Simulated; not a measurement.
# How long does CCSD(T) take for C2H5Sb?

C2H5Sb has 8 atoms, and is taken here with a charge of +1 and with spin multiplicity 2. A run at the CCSD(T)/def2-TZVPP level (182 basis functions) took 7.6 min, on 4 threads of an Intel Xeon at 2.5 GHz, building on an earlier run. Every run below took under ten minutes.

Neighbour distances: C–Sb 2.14 Å, C–C 1.33 Å, Sb–H 1.71 Å, C–H 1.09 Å. Single points, computed with an electronic-structure code. Settings: unrestricted; no search from other starts; core potential; started from an earlier run. Each one ran with 4 threads of an Intel Xeon at 2.5 GHz.
- PBE-D4 (def2-TZVP, 142 functions): 8.6 s; energy −318.99876 hartree
- r²SCAN-D4 (def2-TZVP, 142 functions): 7.0 s; energy −319.15256 hartree
- PBE0-D4 (def2-TZVP, 142 functions): 6.5 s; energy −319.01666 hartree
- CCSD(T) (def2-TZVPP, 182 functions; 6 frozen orbitals): 7.6 min; energy −318.27443 hartree, correlation energy −0.69892 hartree

No ratio to PBE-D4/def2-TZVP is drawn for r²SCAN-D4/def2-TZVP, PBE0-D4/def2-TZVP or CCSD(T)/def2-TZVPP, because of different settings or a start from an earlier run.

The CCSD(T)/def2-TZVPP run was launched with `dft run in.yaml --threads 4 --pin off --events-out ev --progress --plain --max-ram 3916MiB`.

Times are wall-clock times, each measured once on a host shared with other jobs, which makes it rough. The times of the program are those of a development build of December 2026. Results belong to these settings; their convergence is not shown here.
